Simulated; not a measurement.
# The cost of calculations on Ta35WN60

The system is a supercell of composition Ta35WN60 with a charge of +1 per cell. A run at the HSE06 level (96 atoms, 1×1×1 k mesh) needed 1.9 min, on 8 threads of an Intel Xeon Platinum 8488C (Sapphire Rapids), building on an earlier run. Every run below took under five minutes.

Cell: 96 atoms, edges of 11.632, 10.924 and 10.235 Å, angles of 90°, 90° and 110.8°, 12.67 Å³ per atom. Single points with forces, run with an electronic-structure code. Settings: no spin polarisation. Each run used 8 threads of an Intel Xeon Platinum 8488C (Sapphire Rapids).

| Method | Basis | k mesh | Gap (eV) | Largest force (eV/Å) | Wall time | Notes |
| --- | --- | --- | --- | --- | --- | --- |
| PBEsol | PAW (an earlier set), 420 eV | 2×2×2 shifted | 1.68 | 0.324 | 65 s | started from an earlier run; also populations and analysis of states |
| r²SCAN | PAW (an earlier set), 500 eV | 1×1×1 | 1.60 | 0.390 | 14 s |  |
| HSE06 | PAW (an earlier set), 420 eV | 1×1×1 | 2.26 | 0.654 | 1.9 min | started from an earlier run; also populations and analysis of states |

No ratio to PBEsol is drawn for r²SCAN or HSE06, since the runs differ in settings.

The HSE06 run was launched with `dft run input.yaml --threads 8 --pin off --max-ram 19783MiB --backend cpu --events-out ev --progress --plain --runs-dir out`.

Times are wall-clock times, each measured once on a host shared with other jobs, which makes it rough. The program was a development build of December 2026, and later builds may differ in speed. Gaps lie between the cell's highest filled and lowest empty level on the k mesh. Results belong to these settings; their convergence is not shown here.
